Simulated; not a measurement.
# How long does B3LYP take for C2H5AlBClO?

C2H5AlBClO (SMILES [AlH2][CH]1BC(Cl)O1) has 11 atoms, and is taken here as neutral and with spin multiplicity 1. A geometry optimisation at the B3LYP/def2-SVP level (117 basis functions) finished in 1.9 min, on 2 threads of an Arm Neoverse V1. Every run below took under five minutes.

Neighbour distances at the start include: C–Cl 1.74 Å, Al–C 2.07 Å, C–O 1.40 to 1.42 Å, B–C 1.53 to 1.58 Å. Geometry optimisations, computed with an electronic-structure code. Settings: def2-SVP (117 functions).

| Method | Energy (hartree) | Dipole (D) | Wall time | Hardware |
| --- | --- | --- | --- | --- |
| PBE-D4 | −880.94537 | 1.87 | 18 s | 4 threads, Arm Neoverse V1 |
| B3LYP | −881.56689 | 3.27 | 1.9 min | 2 threads, Arm Neoverse V1 |

No ratio is drawn from the two times, since the runs differ in hardware and settings.

The B3LYP run was launched with `dft run input.yaml --threads 2 --pin off --max-ram 3072MiB --backend cpu --events-out ev --progress --plain --runs-dir out`.

Times are wall-clock times, each measured once on a shared host, where other jobs can slow it. The program was a development build of December 2026, and later builds may differ in speed. Unless noted, its times include a search for a lower state from other starts. Results belong to these settings; their convergence is not shown here.
